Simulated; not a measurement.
What LDA and CCSD(T) cost for C3H7NO

C3H7NO (SMILES CC(N)C=O) has 12 atoms, and is taken here as neutral and with spin multiplicity 1. A run at the CCSD(T)/def2-TZVPP level (253 basis functions) finished in 50 s, on 4 threads of an Intel Xeon 6975P-C (Granite Rapids). Every run below took under a minute.

Neighbour distances include: C–O 1.20 Å, C–N 1.45 Å, C–C 1.51 to 1.52 Å, N–H 1.01 Å. Single points, computed with an electronic-structure code. Hardware for each run: 4 threads of an Intel Xeon 6975P-C (Granite Rapids).

Method      Basis                       Energy (hartree)  Correlation energy (hartree)  HOMO–LUMO gap (eV)  Dipole (D)  Wall time  Notes
LDA         def2-TZVPP (253 functions)  −246.49713        –                             3.63                –           0.95 s
BLYP-D4     def2-TZVPP (253 functions)  −248.52044        –                             3.83                –           1.6 s
B97M-V      def2-TZVPP (253 functions)  −248.56287        –                             4.58                –           4.4 s
r²SCAN-D4   def2-TZVPP (253 functions)  −248.45292        –                             4.31                3.05        2.7 s      also forces
HSE06-D4    def2-TZVPP (253 functions)  −248.29706        –                             5.71                –           1.9 s
PBE0-D4     def2-TZVPP (253 functions)  −248.31092        –                             6.50                –           2.4 s
r²SCAN0-D4  def2-TZVPP (253 functions)  −248.42220        –                             6.85                –           2.6 s
B2PLYP      def2-TZVPP (253 functions)  −248.39200        –                             –                   –           4.1 s      5 frozen orbitals
MP2         def2-QZVPP (495 functions)  −248.10433        −1.01391                      –                   –           17 s       5 frozen orbitals
RPA@PBE     def2-TZVPP (253 functions)  −248.54919        −1.52282                      –                   –           3.9 s      5 frozen orbitals
CCSD(T)     def2-TZVPP (253 functions)  −248.10072        −1.02198                      –                   –           50 s       5 frozen orbitals

With matching settings and hardware, B2PLYP/def2-TZVPP took about 2.5 times as long as BLYP-D4/def2-TZVPP, RPA@PBE/def2-TZVPP about 2.4 times and CCSD(T)/def2-TZVPP about 30 times. No ratio to BLYP-D4/def2-TZVPP is drawn for r²SCAN-D4/def2-TZVPP or MP2/def2-QZVPP, since the runs differ in settings.

Times are wall-clock times, each measured once on a shared host, where other jobs can slow it. The times of the program are those of a development build of December 2026. Unless noted, its times include a search for a lower state from other starts. The results hold for the settings shown, and need not be converged.
